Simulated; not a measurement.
# What PBE and CCSD(T) cost for C2H3ClO2

C2H3ClO2 (SMILES CCl.O=C=O) has 8 atoms, and is taken here as neutral and with spin multiplicity 1. A run at the CCSD(T)/def2-TZVPPD level (256 basis functions) took 1.7 min, on 4 threads of an AMD EPYC 7R43 (Zen 3). Every run below took under five minutes.

Neighbour distances: C–Cl 1.78 Å, C–O 1.16 Å, C–H 1.09 Å. No bond of normal length joins CO2 and CH3Cl, which come within 2.66 Å. Single points, computed with an electronic-structure code. Hardware for each run: 4 threads of an AMD EPYC 7R43 (Zen 3).

| Method | Basis | Energy (hartree) | Correlation energy (hartree) | Wall time | Notes |
| --- | --- | --- | --- | --- | --- |
| PBE-D4 | def2-TZVPPD (256 functions) | −688.37831 | – | 1.6 s |  |
| revPBE-D4 | def2-TZVPPD (256 functions) | −688.68286 | – | 1.5 s |  |
| B97M-V | def2-TZVPPD (256 functions) | −688.65046 | – | 5.5 s |  |
| r²SCAN-D4 | def2-TZVPPD (256 functions) | −688.66542 | – | 2.6 s |  |
| HF | STO-3G (32 functions) | −678.78802 | – | 0.10 s |  |
| B3LYP-D4 | def2-TZVPPD (256 functions) | −688.83905 | – | 2.1 s |  |
| HSE06-D4 | def2-TZVPPD (256 functions) | −688.39164 | – | 2.2 s |  |
| ωB97M-V | def2-TZVPPD (256 functions) | −688.71537 | – | 4.9 s |  |
| B2PLYP | def2-TZVPPD (256 functions) | −688.52482 | – | 4.0 s | 9 frozen orbitals |
| MP2 | def2-QZVPPD (436 functions) | −687.93363 | −1.05171 | 13 s | 9 frozen orbitals |
| CCSD(T) | def2-TZVPPD (256 functions) | −687.90496 | −1.04486 | 1.7 min | 9 frozen orbitals |

With matching settings and hardware, ωB97M-V/def2-TZVPPD took about 3.1 times as long as PBE-D4/def2-TZVPPD, B2PLYP/def2-TZVPPD about 2.6 times and CCSD(T)/def2-TZVPPD about 65 times. No ratio to PBE-D4/def2-TZVPPD is drawn for MP2/def2-QZVPPD, since the runs differ in settings.

The CCSD(T)/def2-TZVPPD run was launched with `dft run in.yaml --threads 4 --pin off --events-out ev --progress --plain --max-ram 9574MiB`.

Each time is the wall time of a single run on a host shared with other jobs, which makes it rough. The times of the program are those of a development build of December 2026. Unless noted, its times include a search for a lower state from other starts. The results hold for the settings shown, and need not be converged.
